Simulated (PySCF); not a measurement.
# How long does PBE0 take for ZnHO2?

ZnHO2 (SMILES [O-][Zn][OH]) has 4 atoms, and is taken here with a charge of −1 and with spin multiplicity 1. An NMR calculation at the PBE0/pcSseg-1 level (84 basis functions) finished in 4.0 s in PySCF, on 1 thread of an Arm Neoverse V2. Every run below took under ten seconds.

Neighbour distances: Zn–O 1.69 to 1.85 Å, O–H 0.96 Å. NMR calculations with field gradients, run with PySCF 2.14.0 (with in-house routines). Settings: density fitting. Each run used 1 thread of an Arm Neoverse V2.

| Method | Basis | Mean H shielding (ppm) | HOMO–LUMO gap (eV) | Wall time |
| --- | --- | --- | --- | --- |
| BLYP | 6-31G* (64 functions) | 34.72 | 2.59 | 5.0 s |
| PBE0 | pcSseg-1 (84 functions) | 34.00 | 4.14 | 4.0 s |

No cost ratio is given, since the runs differ in settings.

Each time is the wall time of a single run on a host shared with other jobs, which makes it rough. The results hold for the settings shown, and need not be converged.
